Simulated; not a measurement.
# CHKOS at 3 levels of theory: results, times and hardware

CHKOS (SMILES O=C=[S+][KH-]) has 5 atoms, and is taken here as neutral and with spin multiplicity 1. A run at the CCSD(T)/def2-TZVPP level (151 basis functions) finished in 51 s, on 1 thread of an Arm Neoverse V2. Every run below took under a minute.

Neighbour distances: K–S 3.52 Å, C–S 1.54 Å, C–O 1.15 Å, K–H 1.81 Å. Single points, computed with an electronic-structure code. Each run used 1 thread of an Arm Neoverse V2.

| Method | Basis | Energy (hartree) | Wall time | Notes |
| --- | --- | --- | --- | --- |
| r²SCAN-D4 | def2-SVP (75 functions) | −1111.58533 | 2.5 s | no search from other starts |
| HF | STO-3G (33 functions) | −1097.97188 | 0.16 s |  |

No cost ratio is given, since the runs differ in settings.

Another geometry was used too. Neighbour distances: K–S 3.47 Å, C–S 1.59 Å, C–O 1.16 Å, K–H 2.26 Å. Single point, computed with an electronic-structure code. Settings: def2-TZVPP (151 functions). CCSD(T) (12 frozen orbitals) took 51 s on 1 thread of an Arm Neoverse V2. Result: energy −1110.81075 hartree, correlation energy −0.78716 hartree.

The CCSD(T)/def2-TZVPP run was launched with `dft run input.yaml --threads 1 --pin off --max-ram 2610MiB --events-out events.jsonl --progress --plain --runs-dir runs`.

Times are wall-clock times, each measured once on a shared host, where other jobs can slow it. The times of the program are those of a development build of December 2026. Unless noted, its times include a search for a lower state from other starts. Results belong to these settings; their convergence is not shown here.
